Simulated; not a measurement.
# What r²SCAN and CCSD(T) cost for Sn2H6OF

Sn2H6OF (SMILES [OH2+][SnH]([F])[SnH3]) has 10 atoms, and is taken here with a charge of +1 and with spin multiplicity 1. A run at the CCSD(T)/def2-SVP level (110 basis functions) took 22 s, on 2 threads of an Intel Xeon Platinum 8259CL (Cascade Lake). Every run below took under a minute.

Neighbour distances include: Sn–Sn 2.85 Å, Sn–F 1.94 Å, Sn–O 2.25 Å, Sn–H 1.70 to 1.71 Å. Single points, computed with an electronic-structure code. Settings: core potential. Each run used 2 threads of an Intel Xeon Platinum 8259CL (Cascade Lake).
- PBE0 (def2-TZVPD, 246 functions; also forces): 12 s; energy −606.96630 hartree, HOMO–LUMO gap 6.39 eV
- MP2 (def2-TZVPP, 246 functions; 10 frozen orbitals): 9.3 s; energy −605.52674 hartree, correlation energy −1.14845 hartree
- CCSD(T) (def2-SVP, 110 functions; 10 frozen orbitals): 22 s; energy −604.79387 hartree, correlation energy −0.65988 hartree

No ratio to PBE0/def2-TZVPD is drawn for MP2/def2-TZVPP or CCSD(T)/def2-SVP, since the runs differ in settings.

Another geometry was used too. Neighbour distances include: Sn–Sn 2.87 Å, Sn–F 1.97 Å, Sn–O 2.49 Å, Sn–H 1.70 to 1.78 Å. Single point, computed with an electronic-structure code. Settings: def2-SVP (110 functions); no search from other starts; core potential. r²SCAN-D4 took 2.1 s on 2 threads of an Intel Xeon Platinum 8259CL (Cascade Lake). Result: energy −606.96256 hartree, HOMO–LUMO gap 4.35 eV.

The CCSD(T)/def2-SVP run was launched with `dft run input.yaml --threads 2 --pin off --max-ram 4350MiB --events-out events.jsonl --progress --plain --runs-dir runs`.

Times are wall-clock times, each measured once on a shared host, where other jobs can slow it. The program was a development build of December 2026, and later builds may differ in speed. Unless noted, its times include a search for a lower state from other starts. The results hold for the settings shown, and need not be converged.
